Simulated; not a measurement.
# How long does r²SCAN take for CH2FGaIn?

CH2FGaIn (SMILES [CH2-][Ga+][In][F]) has 6 atoms, and is taken here as neutral and with spin multiplicity 2. A run at the r²SCAN-D4/def2-SVP level (96 basis functions) needed 5.1 s, on 2 threads of an Arm Neoverse V2. Every run below took under a minute.

Neighbour distances: In–Ga 3.12 Å, In–F 2.21 Å, Ga–C 2.03 Å, C–H 1.10 Å. Single points, computed with an electronic-structure code. Settings: unrestricted. Hardware for each run: 2 threads of an Arm Neoverse V2.

| Method | Basis | Energy (hartree) | Wall time | Notes |
| --- | --- | --- | --- | --- |
| r²SCAN-D4 | def2-SVP (96 functions) | −2253.76529 | 5.1 s | no search from other starts; core potential |
| HF | STO-3G (57 functions) | −7720.39359 | 29 s |  |

No ratio is drawn from the two times, since the runs differ in settings. ⟨S²⟩ of the unrestricted determinant reaches 1.88, against 0.75 for a pure spin state.

The r²SCAN-D4/def2-SVP run was launched with `dft run input.yaml --threads 2 --pin off --max-ram 4350MiB --events-out events.jsonl --progress --plain --runs-dir runs`.

Each time is the wall time of a single run on a host shared with other jobs, which makes it rough. The times of the program are those of a development build of December 2026. Unless noted, its times include a search for a lower state from other starts. The results hold for the settings shown, and need not be converged.
